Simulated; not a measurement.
# What PBE and r²SCAN cost for CrCuSe2

The system is a crystal of composition CrCuSe2. A relaxation of cell and atoms at the r²SCAN level (4 atoms, 6×6×6 k mesh) finished in 5.4 min, on 1 thread of an Arm Neoverse V1. Every run below took under ten minutes.

Starting cell: 4 atoms, space group R3m, edges of 6.797 Å, angles of 31.4°, 18.89 Å³ per atom. Relaxations of cell and atoms, computed with an electronic-structure code.
- PBE (plane waves to 420 eV with PAW; 12×12×12 mesh; no spin polarisation): 1.8 min on 1 thread of an AMD EPYC 9R45 (Zen 5); relaxed volume 17.86 Å³/atom, no gap
- PBEsol (plane waves to 420 eV with PAW; 6×6×6 mesh; spin-polarised; also populations): 3.0 min on 1 thread of an AMD EPYC 7R43 (Zen 3); relaxed volume 18.38 Å³/atom, gap 0.13 eV, net moment 3.00 μB
- r²SCAN (plane waves to 500 eV with PAW; 6×6×6 mesh; spin-polarised; also populations): 5.4 min on 1 thread of an Arm Neoverse V1; relaxed volume 19.10 Å³/atom, gap 0.25 eV, net moment 3.00 μB

No ratio to PBE is drawn for r²SCAN, since the runs differ in hardware and settings.

The r²SCAN run was launched with `dft run input.yaml --threads 1 --pin off --max-ram 2560MiB --backend cpu --events-out ev --progress --plain --runs-dir out`.

Each time is the wall time of a single run on a shared host, where other jobs can slow it. The times of the program are those of a development build of December 2026. With spin, its times can include a search for a lower state. Gaps are read on the k mesh, which can miss the band edges. Some runs may not have reached the lowest state. The results hold for the settings shown, and need not be converged.
